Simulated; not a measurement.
Cu27O14 at 2 levels of theory: results, times and hardware

The system is a supercell of composition Cu27O14. A relaxation of the atoms at the r²SCAN level (41 atoms, 2×2×2 shifted k mesh) finished in 5.7 min, on 8 threads of an Intel Xeon 6975P-C (Granite Rapids).

Starting cell: 41 atoms, edges of 7.355, 9.495 and 9.495 Å, angles of 113.6°, 105° and 105°, 13.07 Å³ per atom. Relaxation of the atoms, computed with an electronic-structure code. Further output: populations and fields on a grid. Settings: plane waves to 500 eV with PAW; a 2×2×2 shifted k mesh; spin-polarised. r²SCAN took 5.7 min on 8 threads of an Intel Xeon 6975P-C (Granite Rapids). Result: no gap, net moment 0.50 μB.

Another structure of this composition, at the start: 41 atoms, edges of 7.216, 9.316 and 9.316 Å, angles of 113.6°, 105° and 105°, 12.35 Å³ per atom. Relaxation of the atoms, computed with an electronic-structure code. Further output: populations and fields on a grid. Settings: plane waves to 420 eV with PAW; a 2×2×2 shifted k mesh; spin-polarised. LDA took 12 min on 4 threads of an Intel Xeon at 2.7 GHz. Result: no gap, net moment 0.49 μB.

The r²SCAN run was launched with:
    dft run input.yaml --threads 8 --pin off --max-ram 20480MiB --backend cpu --events-out ev --progress --plain --runs-dir out

Each time is the wall time of a single run on a shared host, where other jobs can slow it. The times of the program are those of a development build of December 2026. With spin, its times can include a search for a lower state. The 2×2×2 mesh is coarse, and a denser one would cost more. Some runs may not have reached the lowest state. Results belong to these settings; their convergence is not shown here.
